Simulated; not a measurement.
AlGe2: results and run times by method

AlGe2 has 3 atoms, and is taken here as neutral and with spin multiplicity 6, which need not be its ground state. A run at the CCSDT(Q)/cc-pVTZ level (120 basis functions) needed 18 s, on one NVIDIA H100 GPU and 2 threads of an AMD EPYC 7R13 (Zen 3).

Neighbour distances: Ge–Ge 2.37 Å, Al–Ge 2.52 Å. Single points, computed with an electronic-structure code. Settings: cc-pVTZ (120 functions); unrestricted.

Method    Energy (hartree)  Correlation energy (hartree)  Wall time  Hardware                                            Notes
PBE       −4395.64675       –                             2.5 s      1 × NVIDIA H100 + 2 threads, AMD EPYC 7R13 (Zen 3)
r²SCAN    −4396.35993       –                             3.5 s      1 × NVIDIA H100 + 2 threads, AMD EPYC 7R13 (Zen 3)
HF        −4392.66133       –                             7.5 s      1 thread, AMD EPYC 7R13 (Zen 3)
B3LYP     −4396.50698       –                             4.0 s      1 × NVIDIA H100 + 2 threads, AMD EPYC 7R13 (Zen 3)
PBE0      −4395.77309       –                             3.7 s      1 × NVIDIA H100 + 2 threads, AMD EPYC 7R13 (Zen 3)
ωB97M-V   −4396.15877       –                             4.5 s      1 × NVIDIA H100 + 2 threads, AMD EPYC 7R13 (Zen 3)
PBE-QIDH  −4394.91377       –                             2.7 s      1 × NVIDIA H100 + 2 threads, AMD EPYC 7R13 (Zen 3)  33 frozen orbitals
RPA@PBE   −4393.00647       −0.39065                      3.8 s      1 × NVIDIA H100 + 2 threads, AMD EPYC 7R13 (Zen 3)  33 frozen orbitals
CCSD(T)   −4392.89930       −0.23798                      27 s       1 × NVIDIA H100 + 2 threads, AMD EPYC 7R13 (Zen 3)  33 frozen orbitals
CCSDT(Q)  −4392.90215       −0.24083                      18 s       1 × NVIDIA H100 + 2 threads, AMD EPYC 7R13 (Zen 3)  33 frozen orbitals

No ratio to PBE is drawn for the higher levels, because of searches for a lower state. CCSDT(Q) lies 2.85 millihartree below CCSD(T).

The CCSDT(Q) run was launched with:
    dft run in.yaml --threads 2 --pin off --events-out ev --progress --plain --max-ram 16896MiB --backend cuda --devices 0, --max-vram 18GiB

Each time is the wall time of a single run on a host shared with other jobs, which makes it rough. Other jobs may have used the GPU too. The times of the program are those of a development build of December 2026. Unless noted, its times include a search for a lower state from other starts. Results belong to these settings; their convergence is not shown here.
